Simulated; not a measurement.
# C3H4AlClO3 at 3 levels of theory: results, times and hardware

C3H4AlClO3 (SMILES OC1=CC=[O+][AlH-]([Cl])[O]1) has 12 atoms, and is taken here as neutral and with spin multiplicity 1. A run at the CCSD(T)/def2-SVP level (140 basis functions) took 49 s, on 2 threads of an Arm Neoverse V1. Every run below took under a minute.

Neighbour distances include: Al–Cl 2.12 Å, Al–O 1.83 to 1.86 Å, C–O 1.27 to 1.32 Å, C–C 1.38 to 1.41 Å. Single points, run with an electronic-structure code. Hardware for each run: 2 threads of an Arm Neoverse V1.

| Method | Basis | Energy (hartree) | Correlation energy (hartree) | Wall time | Notes |
| --- | --- | --- | --- | --- | --- |
| MP2 | def2-TZVPP (326 functions) | −1043.71296 | −1.41582 | 17 s | 16 frozen orbitals |
| CCSD(T) | def2-SVP (140 functions) | −1042.84263 | −1.19043 | 49 s | 16 frozen orbitals |

No ratio is drawn from the two times, since the runs differ in settings.

Another geometry was used too. Neighbour distances include: Al–Cl 2.03 Å, Al–O 1.80 to 1.85 Å, C–O 1.26 to 1.32 Å, C–C 1.37 to 1.41 Å. Single point, run with an electronic-structure code. Settings: def2-SVP (140 functions); no search from other starts. r²SCAN-D4 took 3.9 s on 2 threads of an Arm Neoverse V1. Result: energy −1044.50219 hartree, HOMO–LUMO gap 4.09 eV.

The CCSD(T)/def2-SVP run was launched with `dft run input.yaml --threads 2 --pin off --max-ram 6090MiB --events-out events.jsonl --progress --plain --runs-dir runs`.

Times are wall-clock times, each measured once on a host shared with other jobs, which makes it rough. The times of the program are those of a development build of December 2026. Unless noted, its times include a search for a lower state from other starts. The results hold for the settings shown, and need not be converged.
